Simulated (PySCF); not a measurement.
# The cost of calculations on C6H6F3P

C6H6F3P (SMILES CC1=C(C)P1C(F)=C(F)F) has 16 atoms, and is taken here as neutral and with spin multiplicity 1. An NMR calculation at the B3LYP/pcSseg-1 level (207 basis functions) finished in 54 s in PySCF, on 1 thread of an Arm Neoverse N1. Every run below took under a minute.

Neighbour distances: C–P 1.83 to 1.85 Å, C–F 1.31 to 1.34 Å, C–C 1.31 to 1.47 Å, C–H 1.10 Å. NMR calculations, run with PySCF 2.14.0 (with in-house routines). Settings: pcSseg-1 (207 functions); density fitting. Each run used 1 thread of an Arm Neoverse N1.

| Method | Mean C shielding (ppm) | Mean H shielding (ppm) | HOMO–LUMO gap (eV) | Wall time | Notes |
| --- | --- | --- | --- | --- | --- |
| B3LYP | 80.9 | 29.03 | 6.11 | 54 s |  |
| PBE0 | 87.6 | 28.78 | 6.58 | 56 s | continuum solvent, water |

No ratio is drawn from the two times, since the runs differ in settings.

Times are wall-clock times, each measured once on a shared host, where other jobs can slow it. Results belong to these settings; their convergence is not shown here.
